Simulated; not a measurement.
How long does r²SCAN take for C2H2F2O?

C2H2F2O (SMILES F[CH]O[CH+]F) has 7 atoms, and is taken here with a charge of +1 and with spin multiplicity 2. A run at the r²SCAN-D4/def2-SVP level (80 basis functions) needed 2.0 s, on 1 thread of an Intel Xeon Platinum 8488C (Sapphire Rapids).

Neighbour distances: C–F 1.28 to 1.29 Å, C–O 1.28 to 1.30 Å, C–H 1.09 Å. Single points, run with an electronic-structure code. Settings: unrestricted. Each run used 1 thread of an Intel Xeon Platinum 8488C (Sapphire Rapids).

Method     Basis                    Energy (hartree)  Wall time  Notes
r²SCAN-D4  def2-SVP (80 functions)  −351.48751        2.0 s      no search from other starts
HF         STO-3G (27 functions)    −345.58489        0.20 s

No cost ratio is given, since the runs differ in settings.

The r²SCAN-D4/def2-SVP run was launched with:
    dft run input.yaml --threads 1 --pin off --max-ram 2610MiB --events-out events.jsonl --progress --plain --runs-dir runs

Each time is the wall time of a single run on a host shared with other jobs, which makes it rough. The times of the program are those of a development build of December 2026. Unless noted, its times include a search for a lower state from other starts. Results belong to these settings; their convergence is not shown here.
